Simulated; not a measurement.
# What HF and r²SCAN cost for C2H3CaP

C2H3CaP (SMILES [CaH][P]1C=C1) has 7 atoms, and is taken here as neutral and with spin multiplicity 1. A run at the r²SCAN-D4/def2-SVP level (85 basis functions) needed 2.0 s, on 2 threads of an Arm Neoverse V1. Every run below took under ten seconds.

Neighbour distances include: Ca–P 2.62 Å, C–P 1.86 Å, C–C 1.30 Å, Ca–H 1.82 Å. Single points, computed with an electronic-structure code. Each one ran with 2 threads of an Arm Neoverse V1.

| Method | Basis | Energy (hartree) | Wall time | Notes |
| --- | --- | --- | --- | --- |
| r²SCAN-D4 | def2-SVP (85 functions) | −1096.46886 | 2.0 s | no search from other starts |
| HF | STO-3G (35 functions) | −1083.22626 | 0.16 s |  |

No ratio is drawn from the two times, since the runs differ in settings.

The r²SCAN-D4/def2-SVP run was launched with `dft run input.yaml --threads 2 --pin off --max-ram 4350MiB --events-out events.jsonl --progress --plain --runs-dir runs`.

Each time is the wall time of a single run on a host shared with other jobs, which makes it rough. The program was a development build of December 2026, and later builds may differ in speed. Unless noted, its times include a search for a lower state from other starts. The results hold for the settings shown, and need not be converged.
